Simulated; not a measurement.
C6H15B: results and run times by method

C6H15B has 22 atoms, and is taken here as neutral and with spin multiplicity 1. A run at the CCSD(T)/def2-TZVPP level (427 basis functions) needed 37 s, on one NVIDIA H100 GPU and 4 threads of an AMD EPYC 7R13 (Zen 3). Every run below took under a minute.

Neighbour distances: C–C 1.43 to 1.50 Å, B–C 1.60 to 1.91 Å, C–H 1.08 to 1.10 Å. The geometry comes from a search for a transition state. Single points, computed with an electronic-structure code.

Method     Basis                       Energy (hartree)  Correlation energy (hartree)  HOMO–LUMO gap (eV)  Wall time  Hardware                                            Notes
BLYP-D4    def2-TZVPP (427 functions)  −262.42873        –                             –                   6.0 s      1 × NVIDIA H100 + 4 threads, AMD EPYC 7R13 (Zen 3)
PBE-D4     def2-TZVPP (427 functions)  −262.19308        –                             –                   8.5 s      1 × NVIDIA H100 + 4 threads, AMD EPYC 7R13 (Zen 3)
B97M-V     def2-TZVPP (427 functions)  −262.58818        –                             –                   9.0 s      1 × NVIDIA H100 + 4 threads, AMD EPYC 7R13 (Zen 3)
r²SCAN-D4  def2-TZVPP (427 functions)  −262.40087        –                             –                   5.5 s      1 × NVIDIA H100 + 4 threads, AMD EPYC 7R13 (Zen 3)
HF         STO-3G (50 functions)       −257.45502        –                             –                   0.30 s     4 threads, AMD EPYC 7R13 (Zen 3)
B3LYP-D4   def2-TZVPP (427 functions)  −262.60736        –                             –                   5.5 s      1 × NVIDIA H100 + 4 threads, AMD EPYC 7R13 (Zen 3)
PBE0-D4    def2-TZVPP (427 functions)  −262.24426        –                             7.27                7.0 s      1 × NVIDIA H100 + 4 threads, AMD EPYC 7R13 (Zen 3)
ωB97M-V    def2-TZVPP (427 functions)  −262.40150        –                             –                   9.0 s      1 × NVIDIA H100 + 4 threads, AMD EPYC 7R13 (Zen 3)
PBE-QIDH   def2-TZVPP (427 functions)  −262.19578        –                             –                   9.5 s      1 × NVIDIA H100 + 4 threads, AMD EPYC 7R13 (Zen 3)  7 frozen orbitals
MP2        def2-QZVPP (849 functions)  −261.92248        −1.27288                      –                   11 s       1 × NVIDIA H100 + 4 threads, AMD EPYC 7R13 (Zen 3)  7 frozen orbitals
RPA@PBE    def2-TZVPP (427 functions)  −262.59954        −2.02881                      –                   9.0 s      1 × NVIDIA H100 + 4 threads, AMD EPYC 7R13 (Zen 3)  7 frozen orbitals
CCSD(T)    def2-TZVPP (427 functions)  −261.96339        −1.32626                      –                   37 s       1 × NVIDIA H100 + 4 threads, AMD EPYC 7R13 (Zen 3)  7 frozen orbitals

No ratio to PBE-D4/def2-TZVPP is drawn for the higher levels, because of different settings or a GPU on a shared host.

The CCSD(T)/def2-TZVPP run was launched with:
    dft run in.yaml --threads 4 --pin off --events-out ev --progress --plain --max-ram 66560MiB --backend cuda --devices 0, --max-vram 37GiB

Times are wall-clock times, each measured once on a shared host, where other jobs can slow it. Other jobs may have used the GPU too. The times of the program are those of a development build of December 2026. Unless noted, its times include a search for a lower state from other starts. The results hold for the settings shown, and need not be converged.
